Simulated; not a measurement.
# How long does CCSD(T) take for CHAlNaSi?

CHAlNaSi has 5 atoms, and is taken here with a charge of +1 and with spin multiplicity 1. A run at the CCSD(T)/def2-TZVPP level (161 basis functions) took 60 s, on 1 thread of an AMD EPYC (Zen 3).

Neighbour distances: Na–Si 2.85 Å, Si–C 1.76 Å, Al–C 2.00 Å, C–H 1.10 Å. Single points, computed with an electronic-structure code. Hardware for each run: 1 thread of an AMD EPYC (Zen 3).
- r²SCAN-D4 (def2-SVP, 70 functions; no search from other starts): 4.5 s; energy −732.27425 hartree
- HF (STO-3G, 33 functions): 0.51 s; energy −722.24986 hartree

No ratio is drawn from the two times, since the runs differ in settings.

Another geometry was used too. Neighbour distances: Na–Si 2.96 Å, Si–C 1.67 Å, Al–C 2.05 Å, C–H 1.10 Å. Single point, run with an electronic-structure code. Settings: def2-TZVPP (161 functions). CCSD(T) (12 frozen orbitals) took 60 s on 1 thread of an AMD EPYC (Zen 3). Result: energy −731.45820 hartree, correlation energy −0.53121 hartree.

The CCSD(T)/def2-TZVPP run was launched with `dft run input.yaml --threads 1 --pin off --max-ram 2610MiB --events-out events.jsonl --progress --plain --runs-dir runs`.

Each time is the wall time of a single run on a shared host, where other jobs can slow it. The times of the program are those of a development build of December 2026. Unless noted, its times include a search for a lower state from other starts. Results belong to these settings; their convergence is not shown here.
